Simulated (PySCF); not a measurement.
# C7H10NP at 2 levels of theory: results, times and hardware

C7H10NP (SMILES CN(C)c1ccpcc1) has 19 atoms, and is taken here as neutral and with spin multiplicity 1. An NMR calculation at the PBE0/pcSseg-1 level (210 basis functions) finished in 49 s in PySCF, on 1 thread of an Arm Neoverse V2. Every run below took under a minute.

Neighbour distances: C–P 1.74 Å, C–N 1.37 to 1.44 Å, C–C 1.37 to 1.40 Å, C–H 1.08 to 1.10 Å. NMR calculations, run with PySCF 2.14.0 (with in-house routines). Settings: pcSseg-1 (210 functions); density fitting. Hardware for each run: 1 thread of an Arm Neoverse V2.
- BHandHLYP: 48 s; mean C shielding 67.3 ppm, mean H shielding 26.77 ppm, HOMO–LUMO gap 6.50 eV
- PBE0: 49 s; mean C shielding 71.0 ppm, mean H shielding 26.57 ppm, HOMO–LUMO gap 4.83 eV

Times are wall-clock times, each measured once on a host shared with other jobs, which makes it rough. The results hold for the settings shown, and need not be converged.
